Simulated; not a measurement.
The cost of calculations on BSiNH4O

BSiNH4O (SMILES O[SiH]1BN1) has 8 atoms, and is taken here as neutral and with spin multiplicity 1. A run at the CCSD(T)/def2-TZVPP level (191 basis functions) finished in 38 s, on 2 threads of an AMD EPYC 7B13 (Zen 3). Every run below took under a minute.

Neighbour distances include: Si–O 1.64 Å, Si–N 1.74 Å, B–Si 1.91 Å, B–N 1.39 Å. Single points, computed with an electronic-structure code. Each run used 2 threads of an AMD EPYC 7B13 (Zen 3).

Method     Basis                       Energy (hartree)  Correlation energy (hartree)  HOMO–LUMO gap (eV)  Dipole (D)  Wall time  Notes
LDA        def2-TZVPP (191 functions)  −444.41192        –                             4.32                –           1.1 s
revPBE-D4  def2-TZVPP (191 functions)  −446.75401        –                             4.52                –           1.7 s
B97M-V     def2-TZVPP (191 functions)  −446.75515        –                             5.03                –           6.5 s
r²SCAN-D4  def2-TZVPP (191 functions)  −446.74029        –                             4.99                2.12        3.4 s      also forces
BHLYP-D4   def2-TZVPP (191 functions)  −446.77484        –                             8.67                –           2.2 s
HSE06-D4   def2-TZVPP (191 functions)  −446.53610        –                             5.82                –           2.4 s
PBE0-D4    def2-TZVPP (191 functions)  −446.55092        –                             6.60                –           2.1 s
B2PLYP     def2-TZVPP (191 functions)  −446.61335        –                             –                   –           4.7 s      8 frozen orbitals
MP2        def2-QZVPP (361 functions)  −446.11239        −0.71139                      –                   –           13 s       8 frozen orbitals
RPA@PBE    def2-TZVPP (191 functions)  −446.41324        −1.07553                      –                   –           3.7 s      8 frozen orbitals
CCSD(T)    def2-TZVPP (191 functions)  −446.09927        −0.71519                      –                   –           38 s       8 frozen orbitals

At the same numerical settings on the same kind of machine, B2PLYP/def2-TZVPP took about 4.5 times as long as LDA/def2-TZVPP, RPA@PBE/def2-TZVPP about 3.5 times and CCSD(T)/def2-TZVPP about 36 times. No ratio to LDA/def2-TZVPP is drawn for r²SCAN-D4/def2-TZVPP or MP2/def2-QZVPP, since the runs differ in settings.

The CCSD(T)/def2-TZVPP run was launched with:
    dft run in.yaml --threads 2 --pin off --events-out ev --progress --plain --max-ram 4352MiB

Times are wall-clock times, each measured once on a shared host, where other jobs can slow it. The times of the program are those of a development build of December 2026. Unless noted, its times include a search for a lower state from other starts. The results hold for the settings shown, and need not be converged.
